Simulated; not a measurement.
# LaSi7O16: results and run times by method

The system is a supercell of composition LaSi7O16. A run at the HSE06 level (24 atoms, 1×1×1 shifted k mesh) took 24 s, on 8 threads of an Intel Xeon Platinum 8488C (Sapphire Rapids), building on an earlier run.

Cell: 24 atoms, edges of 8.726, 8.726 and 7.186 Å, angles of 65.7°, 65.7° and 48.6°, 15.27 Å³ per atom. Single points with forces, run with an electronic-structure code. Settings: a 1×1×1 shifted k mesh; spin-polarised; total moment held. Each run used 8 threads of an Intel Xeon Platinum 8488C (Sapphire Rapids).
- PBE (plane waves to 550 eV with PAW (an earlier set)): 3.7 s; gap 0.17 eV, largest force 0.031 eV/Å, net moment 1.00 μB
- r²SCAN (plane waves to 500 eV with PAW (an earlier set)): 7.2 s; gap 0.29 eV, largest force 0.480 eV/Å, net moment 1.00 μB
- HSE06 (plane waves to 420 eV with PAW (an earlier set); started from an earlier run; also populations, field gradients and analysis of states): 24 s; gap 0.86 eV, largest force 0.538 eV/Å, net moment 1.00 μB

No ratio to PBE is drawn for r²SCAN or HSE06, since the runs differ in settings. At one k point in this cell, the results of HSE06 may be off.

The HSE06 run was launched with `dft run input.yaml --threads 8 --pin off --max-ram 18841MiB --backend cpu --events-out ev --progress --plain --runs-dir out`.

Times are wall-clock times, each measured once on a shared host, where other jobs can slow it. The program was a development build of December 2026, and later builds may differ in speed. With spin, its times can include a search for a lower state. Gaps lie between the cell's highest filled and lowest empty level on the k mesh. The 1×1×1 mesh is coarse, and a denser one would cost more. The results hold for the settings shown, and need not be converged.
